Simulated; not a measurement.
# The cost of calculations on C3H13N3OTi

C3H13N3OTi (SMILES C[NH][Ti]([OH])([NH]C)[NH]C) has 21 atoms, and is taken here as neutral and with spin multiplicity 1. A run at the CCSD(T)/def2-TZVPP level (463 basis functions) finished in 35 s, on one NVIDIA H100 GPU and 4 threads of an AMD EPYC 7R13 (Zen 3). Every run below took under a minute.

Neighbour distances include: Ti–O 1.82 Å, Ti–N 1.89 Å, C–N 1.44 Å, O–H 0.95 Å. Single points, run with an electronic-structure code. Hardware for each run: one NVIDIA H100 GPU and 4 threads of an AMD EPYC 7R13 (Zen 3).

| Method | Basis | Energy (hartree) | Correlation energy (hartree) | HOMO–LUMO gap (eV) | Dipole (D) | Wall time | Notes |
| --- | --- | --- | --- | --- | --- | --- | --- |
| BLYP-D4 | def2-TZVPP (463 functions) | −1211.32100 | – | 3.41 | – | 4.0 s |  |
| revPBE-D4 | def2-TZVPP (463 functions) | −1211.22676 | – | 3.45 | – | 4.5 s |  |
| B97M-V | def2-TZVPP (463 functions) | −1211.11655 | – | 3.83 | – | 6.0 s |  |
| r²SCAN-D4 | def2-TZVPP (463 functions) | −1211.15795 | – | 3.78 | 0.88 | 4.4 s | also forces |
| HSE06-D4 | def2-TZVPP (463 functions) | −1210.73450 | – | 4.92 | – | 6.5 s |  |
| PBE0-D4 | def2-TZVPP (463 functions) | −1210.76322 | – | 5.70 | – | 4.4 s |  |
| r²SCANh-D4 | def2-TZVPP (463 functions) | −1211.12055 | – | 4.65 | – | 5.5 s |  |
| PBE-QIDH | def2-TZVPP (463 functions) | −1210.58403 | – | – | – | 5.5 s | 12 frozen orbitals |
| MP2 | def2-QZVPP (882 functions) | −1210.07015 | −1.99552 | – | – | 7.0 s | 12 frozen orbitals |
| RPA@PBE | def2-TZVPP (463 functions) | −1210.87537 | −2.97660 | – | – | 8.0 s | 12 frozen orbitals |
| CCSD(T) | def2-TZVPP (463 functions) | −1210.04166 | −1.99940 | – | – | 35 s | 12 frozen orbitals |

No ratio to BLYP-D4/def2-TZVPP is drawn for the higher levels, because of different settings or a GPU on a shared host.

The CCSD(T)/def2-TZVPP run was launched with `dft run in.yaml --threads 4 --pin off --events-out ev --progress --plain --max-ram 66560MiB --backend cuda --devices 0, --max-vram 37GiB`.

Times are wall-clock times, each measured once on a shared host, where other jobs can slow it. Other jobs may have used the GPU too. The program was a development build of December 2026, and later builds may differ in speed. Unless noted, its times include a search for a lower state from other starts. Results belong to these settings; their convergence is not shown here.
